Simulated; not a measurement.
# ZnP4: results and run times by method

The system is a crystal of composition ZnP4. A run at the r²SCAN level (20 atoms, 8×8×4 k mesh) finished in 4.6 min, on 4 threads of an Arm Neoverse N1. Every run below took under five minutes.

Cell: 20 atoms, space group P4_12_12, edges of 5.046, 5.046 and 14.634 Å, angles of 90°, 18.63 Å³ per atom. Single points with forces and stress, computed with an electronic-structure code. Settings: no spin polarisation.

| Method | Basis | k mesh | Gap (eV) | Pressure (GPa) | Largest force (eV/Å) | Wall time | Hardware | Notes |
| --- | --- | --- | --- | --- | --- | --- | --- | --- |
| PBE | PAW, 420 eV | 7×7×3 | 0.98 | 0.2 | 0.061 | 2.1 min | 1 thread, Arm Neoverse V1 | also populations and field gradients |
| r²SCAN | PAW, 500 eV | 8×8×4 | 1.19 | −1.5 | 0.154 | 4.6 min | 4 threads, Arm Neoverse N1 | also Bader charges and fields on a grid |

No ratio is drawn from the two times, since the runs differ in hardware and settings.

The r²SCAN run was launched with `dft run input.yaml --threads 4 --pin off --max-ram 8192MiB --backend cpu --events-out ev --progress --plain --runs-dir out`.

Each time is the wall time of a single run on a shared host, where other jobs can slow it. The program was a development build of December 2026, and later builds may differ in speed. Gaps are read on the k mesh, which can miss the band edges. Results belong to these settings; their convergence is not shown here.
